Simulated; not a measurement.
# Timings for BH2IBrF: PBE, CCSD(T) and more

BH2IBrF (SMILES BF.BrI) has 6 atoms, and is taken here as neutral and with spin multiplicity 1. A run at the CCSD(T)/def2-SVPD level (135 basis functions) finished in 65 s, on 1 thread of an Intel Xeon at 2.7 GHz.

Neighbour distances: I–Br 2.45 Å, B–F 1.31 Å, B–H 1.17 Å. No bond of normal length joins BH2F and IBr, which come within 3.11 Å. Single points, computed with an electronic-structure code. Settings: def2-SVPD (135 functions); core potential. Each run used 1 thread of an Intel Xeon at 2.7 GHz.

| Method | Energy (hartree) | Correlation energy (hartree) | Wall time | Notes |
| --- | --- | --- | --- | --- |
| BLYP | −2997.32784 | – | 5.4 s |  |
| PBE-D4 | −2996.84459 | – | 4.5 s |  |
| r²SCANh | −2997.40453 | – | 7.2 s |  |
| ωB97M-V | −2997.17533 | – | 18 s |  |
| MP2 | −2994.63247 | −0.65022 | 7.8 s | 15 frozen orbitals |
| RPA@PBE | −2994.93873 | −0.99801 | 10 s | 15 frozen orbitals |
| CCSD(T) | −2994.67638 | −0.69413 | 65 s | 15 frozen orbitals |

With matching settings and hardware, r²SCANh took about 1.6 times as long as PBE-D4, MP2 about 1.7 times and RPA@PBE about 2.3 times. No ratio to PBE-D4 is drawn for ωB97M-V or CCSD(T), since the runs differ in settings. MP2 gives 94 % of the correlation energy of CCSD(T).

The CCSD(T) run was launched with `dft run run.yaml --threads 1 --pin off --max-ram 2610MiB --events-out events.jsonl --progress --plain --runs-dir runs`.

Times are wall-clock times, each measured once on a host shared with other jobs, which makes it rough. The program was a development build of December 2026, and later builds may differ in speed. Unless noted, its times include a search for a lower state from other starts. The results hold for the settings shown, and need not be converged.
